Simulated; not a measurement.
# MoHO2F3: results and run times by method

MoHO2F3 (SMILES [O]=[Mo]([OH])([F])([F])[F]) has 7 atoms, and is taken here as neutral and with spin multiplicity 3, which need not be its ground state. A run at the MP2/def2-SVP level (106 basis functions) finished in 86 s, on 1 thread of an Arm Neoverse V1.

Neighbour distances: Mo–F 1.85 Å, Mo–O 1.64 to 1.85 Å, O–H 0.96 Å. Single points, run with an electronic-structure code. Settings: def2-SVP (106 functions); unrestricted; core potential. Each one ran with 1 thread of an Arm Neoverse V1.

| Method | Energy (hartree) | Correlation energy (hartree) | Wall time | Notes |
| --- | --- | --- | --- | --- |
| BLYP | −518.45078 | – | 43 s |  |
| SVWN5 | −515.45339 | – | 23 s |  |
| HF | −515.78123 | – | 69 s |  |
| MP2 | −517.06374 | −1.28250 | 86 s | 5 frozen orbitals |

No ratio to BLYP is drawn for MP2, because of searches for a lower state.

Neighbour distances: Mo–F 1.85 Å, Mo–O 1.64 to 1.85 Å, O–H 0.96 Å. Single point with forces, run with an electronic-structure code. Settings: ANO-RCC-VTZP (232 functions); restricted open-shell. r²SCAN0-D4 took 2.0 min on 4 threads of an Arm Neoverse V1. Result: energy −4499.32920 hartree, dipole 6.09 D.

The MP2/def2-SVP run was launched with `dft run job.yaml --threads 1 --pin off --max-ram 2610MiB --events-out events.jsonl --progress --plain --runs-dir runs`.

Each time is the wall time of a single run on a shared host, where other jobs can slow it. The program was a development build of December 2026, and later builds may differ in speed. Unless noted, its times include a search for a lower state from other starts. The results hold for the settings shown, and need not be converged.
